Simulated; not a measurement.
# Timings for Be4F6: PBE, CCSD(T) and more

Be4F6 has 10 atoms, and is taken here with a charge of +1 and with spin multiplicity 2. A run at the CCSD(T)/def2-SVP level (120 basis functions) took 55 s, on 4 threads of an Intel Xeon 6975P-C (Granite Rapids), building on an earlier run. Every run below took under a minute.

Neighbour distances: Be–F 1.39 to 1.64 Å. Single points, computed with an electronic-structure code. Settings: unrestricted; no search from other starts. Each one ran with 4 threads of an Intel Xeon 6975P-C (Granite Rapids).

| Method | Basis | Energy (hartree) | Correlation energy (hartree) | Wall time | Notes |
| --- | --- | --- | --- | --- | --- |
| PBE-D4 | def2-TZVP (262 functions) | −657.88530 | – | 2.9 s | started from an earlier run; also forces |
| r²SCAN-D4 | def2-TZVP (262 functions) | −658.31050 | – | 4.7 s | started from an earlier run |
| HF | STO-3G (50 functions) | −646.52094 | – | 0.35 s |  |
| BHLYP-D4 | def2-TZVP (262 functions) | −658.38600 | – | 5.5 s | started from an earlier run |
| PBE0-D4 | def2-TZVP (262 functions) | −657.90610 | – | 5.5 s | started from an earlier run |
| r²SCAN0-D4 | def2-TZVP (262 functions) | −658.23087 | – | 7.0 s | started from an earlier run |
| MP2 | def2-TZVP (262 functions) | −657.53468 | −1.75284 | 4.7 s | 6 frozen orbitals; started from an earlier run |
| CCSD(T) | def2-SVP (120 functions) | −656.20755 | −1.25127 | 55 s | 6 frozen orbitals; started from an earlier run |

No ratio to PBE-D4/def2-TZVP is drawn for the higher levels, since the runs differ in settings.

The CCSD(T)/def2-SVP run was launched with `dft run in.yaml --threads 4 --pin off --events-out ev --progress --plain --max-ram 4787MiB`.

Times are wall-clock times, each measured once on a host shared with other jobs, which makes it rough. The times of the program are those of a development build of December 2026. Results belong to these settings; their convergence is not shown here.
